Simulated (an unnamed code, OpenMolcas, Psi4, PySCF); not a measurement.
The cost of calculations on BH3Br

BH3Br (SMILES [BH3-]Br) has 5 atoms, and is taken here with a charge of −1 and with spin multiplicity 1.

Neighbour distances: B–Br 2.03 Å, B–H 1.21 Å. Single points, run with the unnamed code. Settings: STO-3G (26 functions). Each run used 1 thread of an Arm Neoverse V1.

Method    Energy (hartree)  Correlation energy (hartree)  Wall time  Notes
PBE       −2571.81741       –                             1.2 s
SVWN5     −2568.21969       –                             0.83 s
r²SCAN    −2572.38425       –                             2.9 s
HF        −2570.72638       –                             0.16 s
HSE06     −2572.05538       –                             1.5 s
PBE0      −2572.05808       –                             1.2 s
ωB97M-V   −2572.39432       –                             16 s
B2PLYP    −2571.91959       –                             1.6 s      10 frozen orbitals
MP2       −2570.77241       −0.04603                      0.18 s     10 frozen orbitals
RPA@PBE   −2570.82847       −0.10770                      1.7 s      10 frozen orbitals
CCSD(T)   −2570.79104       −0.06466                      0.24 s     10 frozen orbitals
CCSDT     −2570.79116       −0.06478                      0.48 s     10 frozen orbitals
CCSDT(Q)  −2570.79113       −0.06475                      0.58 s     10 frozen orbitals
CCSDTQ    −2570.79111       −0.06474                      17 s       10 frozen orbitals
full CI   −2570.79111       –                             9.6 s      10 frozen orbitals

With matching settings and hardware, B2PLYP took about 1.3 times as long as PBE, RPA@PBE about 1.4 times and full CI about 8.0 times. No ratio to PBE is drawn for some of the others, because of different settings or a very short run.

Neighbour distances: B–Br 2.03 Å, B–H 1.21 Å. Single point, run with PySCF 2.14.0. Settings: def2-TZVPP (121 functions), G₀W₀@B3LYP on 1 thread of an AMD EPYC 7571. Result: HOMO–LUMO gap 11.65 eV.

The GW gap is that between quasiparticle levels.

Neighbour distances: B–Br 2.03 Å, B–H 1.21 Å. Single points, run with Psi4 1.11. Settings: def2-TZVP (97 functions).

Method  Energy (hartree)  Correlation energy (hartree)  HOMO–LUMO gap (eV)  Hardware                                               Notes
revPBE  −2600.65835       –                             6.02                1 thread, Intel Xeon 6975P-C (Granite Rapids)          also forces
r²SCAN  −2600.85416       –                             6.90                1 thread, Intel Xeon 6975P-C (Granite Rapids)          also forces
BHLYP   −2600.86533       –                             9.63                1 thread, Intel Xeon 6975P-C (Granite Rapids)          also forces
CCSD    −2599.34369       −0.44088                      –                   1 thread, Intel Xeon Platinum 8488C (Sapphire Rapids)  10 frozen orbitals

Neighbour distances: B–Br 2.03 Å, B–H 1.21 Å. Single points, computed with OpenMolcas 26.06. Each run used 1 thread of an Arm Neoverse V1.

Method   Basis                       Energy (hartree)  Correlation energy (hartree)  HOMO–LUMO gap (eV)  Notes
HF       def2-SVP (61 functions)     −2598.55476       –                             15.76               also forces
B3LYP    def2-SVP (61 functions)     −2600.57517       –                             8.79                also forces
MP2      aug-cc-pVDZ (86 functions)  −2599.13878       −0.26912                      –                   10 frozen orbitals
CISD     pc-0 (37 functions)         −2596.94904       −0.09246                      –                   10 frozen orbitals
CCSD(T)  pc-0 (37 functions)         −2596.95430       −0.09773                      –                   10 frozen orbitals

The CCSD/def2-TZVP run was launched with:
    psi4 --qcschema bbrh3.json -n 1 --memory 1600MB

Each time is the wall time of a single run on a shared host, where other jobs can slow it. The unnamed code was a development build of December 2026, and later builds may differ in speed. Unless noted, its times include a search for a lower state from other starts. Results belong to these settings; their convergence is not shown here.
